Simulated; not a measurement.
# Timings for C2H6AlLi: PBE, CCSD(T) and more

C2H6AlLi has 10 atoms, and is taken here as neutral and with spin multiplicity 1. A run at the CCSD(T)/def2-TZVPP level (207 basis functions) finished in 72 s, on 2 threads of an Arm Neoverse V2. Every run below took under five minutes.

Neighbour distances: Al–C 1.77 Å, Li–C 1.91 Å, Al–H 1.59 Å, C–H 1.09 Å. No bond of normal length joins CH2AlLi and CH4, which come within 2.86 Å. Single points, computed with an electronic-structure code. Settings: def2-TZVPP (207 functions). Each run used 2 threads of an Arm Neoverse V2.

| Method | Energy (hartree) | Correlation energy (hartree) | HOMO–LUMO gap (eV) | Wall time | Notes |
| --- | --- | --- | --- | --- | --- |
| PBE-D4 | −329.43551 | – | – | 2.4 s |  |
| r²SCAN-D4 | −329.62290 | – | – | 5.5 s |  |
| B3LYP-D4 | −329.75771 | – | – | 3.3 s |  |
| PBE0-D4 | −329.46982 | – | 3.30 | 3.3 s |  |
| ωB97M-V | −329.62352 | – | – | 12 s |  |
| CCSD(T) | −329.07565 | −0.56235 | – | 72 s | 7 frozen orbitals |

With matching settings and hardware, r²SCAN-D4 took about 2.3 times as long as PBE-D4, ωB97M-V about 5.0 times and CCSD(T) about 30 times.

The CCSD(T) run was launched with `dft run in.yaml --threads 2 --pin off --events-out ev --progress --plain --max-ram 4352MiB`.

Times are wall-clock times, each measured once on a host shared with other jobs, which makes it rough. The times of the program are those of a development build of December 2026. Unless noted, its times include a search for a lower state from other starts. Results belong to these settings; their convergence is not shown here.
